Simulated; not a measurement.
# Timings for K2I: PBE, PBE0 and more

K2I has 3 atoms, and is taken here as neutral and with spin multiplicity 2. A run at the PBE0-D4/def2-TZVP level (116 basis functions) needed 6.5 s, on 4 threads of an Arm Neoverse V2. Every run below took under ten seconds.

Neighbour distances: K–I 3.22 Å. Single points, run with an electronic-structure code. Settings: def2-TZVP (116 functions); unrestricted; core potential. Each run used 4 threads of an Arm Neoverse V2.
- PBE-D4 (no search from other starts; started from an earlier run): 2.0 s; energy −1497.19588 hartree
- r²SCAN-D4 (no search from other starts; started from an earlier run): 6.0 s; energy −1497.68657 hartree
- PBE0-D4: 6.5 s; energy −1497.31682 hartree

No ratio to PBE-D4 is drawn for r²SCAN-D4 or PBE0-D4, because of different settings or a start from an earlier run.

The PBE0-D4 run was launched with `dft run in.yaml --threads 4 --pin off --events-out ev --progress --plain --max-ram 3916MiB`.

Each time is the wall time of a single run on a shared host, where other jobs can slow it. The times of the program are those of a development build of December 2026. Unless noted, its times include a search for a lower state from other starts. Results belong to these settings; their convergence is not shown here.
